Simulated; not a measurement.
# What HF and r²SCAN cost for NbCl4F

NbCl4F has 6 atoms, and is taken here as neutral and with spin multiplicity 1. A run at the r²SCAN-D4/def2-SVP level (117 basis functions) took 5.7 s, on 2 threads of an Arm Neoverse V2.

Neighbour distances: Nb–Cl 2.16 to 3.15 Å, Nb–F 1.77 Å, Cl–Cl 2.02 Å. Single points, run with an electronic-structure code. Hardware for each run: 2 threads of an Arm Neoverse V2.
- r²SCAN-D4 (def2-SVP, 117 functions; no search from other starts; core potential): 5.7 s; energy −1996.92475 hartree, HOMO–LUMO gap 0.10 eV
- HF (STO-3G, 68 functions): 2.5 s; energy −5632.52558 hartree

No ratio is drawn from the two times, since the runs differ in settings.

The r²SCAN-D4/def2-SVP run was launched with `dft run input.yaml --threads 2 --pin off --max-ram 5220MiB --events-out events.jsonl --progress --plain --runs-dir runs`.

Each time is the wall time of a single run on a host shared with other jobs, which makes it rough. The times of the program are those of a development build of December 2026. Unless noted, its times include a search for a lower state from other starts. The results hold for the settings shown, and need not be converged.
